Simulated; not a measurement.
The cost of calculations on NaInHOCl

NaInHOCl has 5 atoms, and is taken here as neutral and with spin multiplicity 1. A run at the r²SCAN-D4/def2-SVP level (78 basis functions) finished in 3.9 s, on 1 thread of an Arm Neoverse V2. Every run below took under ten seconds.

Neighbour distances: In–Cl 2.42 Å, Na–Cl 2.44 Å, Na–O 1.80 Å, O–H 0.96 Å. Single points, run with an electronic-structure code. Each run used 1 thread of an Arm Neoverse V2.

Method     Basis                    Energy (hartree)  Wall time  Notes
r²SCAN-D4  def2-SVP (78 functions)  −888.25059        3.9 s      no search from other starts; core potential
HF         STO-3G (51 functions)    −6371.73674       0.46 s

No cost ratio is given, since the runs differ in settings.

The r²SCAN-D4/def2-SVP run was launched with:
    dft run input.yaml --threads 1 --pin off --max-ram 2610MiB --events-out events.jsonl --progress --plain --runs-dir runs

Each time is the wall time of a single run on a host shared with other jobs, which makes it rough. The times of the program are those of a development build of December 2026. Unless noted, its times include a search for a lower state from other starts. The results hold for the settings shown, and need not be converged.
